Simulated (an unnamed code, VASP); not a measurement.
# How long does r²SCAN take for Ni3ZnC?

The system is a crystal of composition Ni3ZnC. A run at the r²SCAN level (5 atoms, 6×6×6 k mesh) needed 9.4 min in VASP, with 1 MPI rank on an Intel Xeon Platinum 8259CL (Cascade Lake).

Cell: 5 atoms, space group Pm-3m, edges of 3.766 Å, angles of 90°, 10.68 Å³ per atom. Single points with populations, run with VASP 6.6.1. Settings: spin-polarised.

| Method | Basis | k mesh | Gap (eV) | Pressure (GPa) | Net moment (μB) | Wall time | Hardware | Notes |
| --- | --- | --- | --- | --- | --- | --- | --- | --- |
| PBE | PAW (C, Ni, Zn), 600 eV | 7×7×7 | none | 1.0 | 0.00 | 61 s | 1 MPI rank, Intel Xeon Platinum 8488C (Sapphire Rapids) | also fields on a grid |
| r²SCAN | PAW (C, Ni, Zn), 900 eV | 6×6×6 | none | −4.7 | 0.24 | 9.4 min | 1 MPI rank, Intel Xeon Platinum 8259CL (Cascade Lake) |  |

No cost ratio is given, since the runs differ in hardware and settings.

Starting cell: 5 atoms, space group Pm-3m, edges of 3.765 Å, angles of 90°, 10.67 Å³ per atom. Relaxation of cell and atoms, run with the unnamed code. Further output: fields on a grid. Settings: plane waves to 500 eV with PAW; a 5×5×5 k mesh; no spin polarisation; r²SCAN. Result: relaxed volume 10.39 Å³/atom, no gap.

The r²SCAN (VASP) run was launched with `mpirun -np 1 vasp_std > vasp.out`.

Times are wall-clock times, each measured once on a shared host, where other jobs can slow it. The results hold for the settings shown, and need not be converged.
